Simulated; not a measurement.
# The cost of calculations on W23AlS47

The system is a supercell of composition W23AlS47 with a charge of −1 per cell. A run at the HSE06 level (71 atoms, 1×1×1 shifted k mesh) took 90 s, on one NVIDIA H100 GPU and 4 threads of an AMD EPYC 7R13 (Zen 3), building on an earlier run. Every run below took under five minutes.

Cell: 71 atoms, edges of 10.833, 10.833 and 12.165 Å, angles of 90°, 90° and 120°, 17.41 Å³ per atom. Single points with forces, computed with an electronic-structure code. Settings: spin-polarised; total moment held. Hardware for each run: one NVIDIA H100 GPU and 4 threads of an AMD EPYC 7R13 (Zen 3).
- PBE (plane waves to 420 eV with PAW (an earlier set); 2×2×2 shifted mesh; started from an earlier run; also populations, field gradients and analysis of states): 36 s; no gap, largest force 0.115 eV/Å, net moment 2.00 μB
- r²SCAN (plane waves to 500 eV with PAW (an earlier set); 2×2×2 shifted mesh): 17 s; gap 0.03 eV, largest force 0.317 eV/Å, net moment 2.00 μB
- HSE06 (plane waves to 420 eV with PAW (an earlier set); 1×1×1 shifted mesh; started from an earlier run; also populations, field gradients and analysis of states): 90 s; largest force 0.534 eV/Å

No ratio to PBE is drawn for r²SCAN or HSE06, since the runs differ in settings. At one k point in this cell, the results of HSE06 may be off.

Times are wall-clock times, each measured once on a shared host, where other jobs can slow it. Other jobs may have used the GPU too. The times of the program are those of a development build of December 2026. With spin, its times can include a search for a lower state. Gaps lie between the cell's highest filled and lowest empty level on the k mesh. The results hold for the settings shown, and need not be converged.
